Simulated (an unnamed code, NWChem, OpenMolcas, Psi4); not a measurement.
# Timings for C2H2FSi: PBE, CCSD(T) and more

C2H2FSi has 6 atoms, and is taken here with a charge of −1 and with spin multiplicity 1.

Neighbour distances include: Si–F 1.60 Å, Si–C 1.81 Å, C–C 1.21 Å, Si–H 1.48 Å. Single points, computed with Psi4 1.11. Settings: def2-SVPD (103 functions).

| Method | Energy (hartree) | Correlation energy (hartree) | HOMO–LUMO gap (eV) | Wall time | Hardware | Notes |
| --- | --- | --- | --- | --- | --- | --- |
| PBE | −466.16452 | – | 1.91 | 29 s | 1 thread, AMD EPYC 7R43 (Zen 3) | also forces |
| r²SCAN | −466.38963 | – | 2.30 | 44 s | 1 thread, Intel Xeon Platinum 8488C (Sapphire Rapids) | also forces |
| HF | −465.00430 | – | 7.00 | 5.1 s | 1 thread, Intel Xeon 6975P-C (Granite Rapids) | also forces |
| HSE06 | −466.22462 | – | 2.84 | 95 s | 1 thread, Intel Xeon Platinum 8175M (Skylake) | also forces |
| PBE0 | −466.19275 | – | 3.58 | 24 s | 1 thread, Intel Xeon Platinum 8488C (Sapphire Rapids) | also forces |
| ωB97M-V | −466.43277 | – | 6.29 | 86 s | 1 thread, Intel Xeon 6975P-C (Granite Rapids) |  |
| B2PLYP | −466.23274 | – | – | 14 s | 1 thread, Intel Xeon 6975P-C (Granite Rapids) | 8 frozen orbitals; density fitting for correlation |
| MP2 | −465.56606 | −0.56176 | – | 5.1 s | 1 thread, Intel Xeon 6975P-C (Granite Rapids) | 8 frozen orbitals |
| MP3 | −465.58269 | −0.57839 | – | 9.3 s | 1 thread, AMD EPYC 9R45 (Zen 5) | 8 frozen orbitals |
| CCSD | −465.59197 | −0.58767 | – | 79 s | 1 thread, Intel Xeon Platinum 8175M (Skylake) | 8 frozen orbitals |

On like hardware and at like settings, MP2 took about 0.06 times as long as ωB97M-V. A ratio under one can come from fewer iterations or a quieter host. No ratio to ωB97M-V is drawn for B2PLYP, MP3 or CCSD, since the runs differ in hardware or settings. The highest filled level lies above zero in at least one run, where the extra charge is then held only by the finite basis. MP2 gives 96 % of the correlation energy of CCSD.

The geometry is the same as above. Single points, computed with OpenMolcas 26.06. Settings: def2-SVPD (103 functions). Each one ran with 1 thread of an Arm Neoverse V1.

| Method | Energy (hartree) | Correlation energy (hartree) | HOMO–LUMO gap (eV) | Notes |
| --- | --- | --- | --- | --- |
| PBE | −466.16452 | – | 1.91 |  |
| r²SCAN | −466.38966 | – | 2.30 |  |
| HF | −465.00430 | – | 7.00 |  |
| PBE0 | −466.19275 | – | 3.58 |  |
| B2PLYP | −466.23273 | – | – | 8 frozen orbitals |
| MP2 | −465.56606 | −0.56176 | – | 8 frozen orbitals |
| CCSD(T) | −465.61465 | −0.61035 | – | 8 frozen orbitals; Cholesky decomposition |

The highest filled level lies above zero in at least one run, where the extra charge is then held only by the finite basis.

The geometry is the same as above. Single points, computed with the unnamed code. Settings: def2-SVPD (103 functions). Each run used 1 thread of an Arm Neoverse V1.

| Method | Energy (hartree) | Correlation energy (hartree) | HOMO–LUMO gap (eV) | Notes |
| --- | --- | --- | --- | --- |
| PBE | −466.16452 | – | 1.91 |  |
| r²SCAN | −466.38965 | – | 2.30 |  |
| HF | −465.00430 | – | 7.00 |  |
| PBE0 | −466.19275 | – | 3.58 |  |
| B2PLYP | −466.23273 | – | – | 8 frozen orbitals |
| MP2 | −465.56606 | −0.56176 | – | 8 frozen orbitals |
| CCSD(T) | −465.61465 | −0.61035 | – | 8 frozen orbitals |

The highest filled level lies above zero in at least one run, where the extra charge is then held only by the finite basis. MP2 gives 92 % of the correlation energy of CCSD(T).

The geometry is the same as above. Single points, run with NWChem 7.3.0. Settings: def2-SVPD (103 functions). Hardware for each run: 1 thread of an Intel Xeon Platinum 8375C (Ice Lake).

| Method | Energy (hartree) | Correlation energy (hartree) | HOMO–LUMO gap (eV) | Notes |
| --- | --- | --- | --- | --- |
| PBE | −466.16452 | – | 1.91 |  |
| HF | −465.00430 | – | 7.00 |  |
| B3LYP | −466.53365 | – | 3.22 |  |
| MP2 | −465.56606 | −0.56176 | – | 8 frozen orbitals |
| CCSD(T) | −465.61465 | −0.61035 | – | 8 frozen orbitals |

At the same numerical settings on the same kind of machine, B3LYP took about as long as PBE. No ratio to PBE is drawn for MP2 or CCSD(T), since the runs differ in settings. The highest filled level lies above zero in at least one run, where the extra charge is then held only by the finite basis. MP2 gives 92 % of the correlation energy of CCSD(T).

The CCSD(T) (OpenMolcas) run was launched with `pymolcas calc.inp > calc.log`.

Each time is the wall time of a single run on a shared host, where other jobs can slow it. The results hold for the settings shown, and need not be converged.
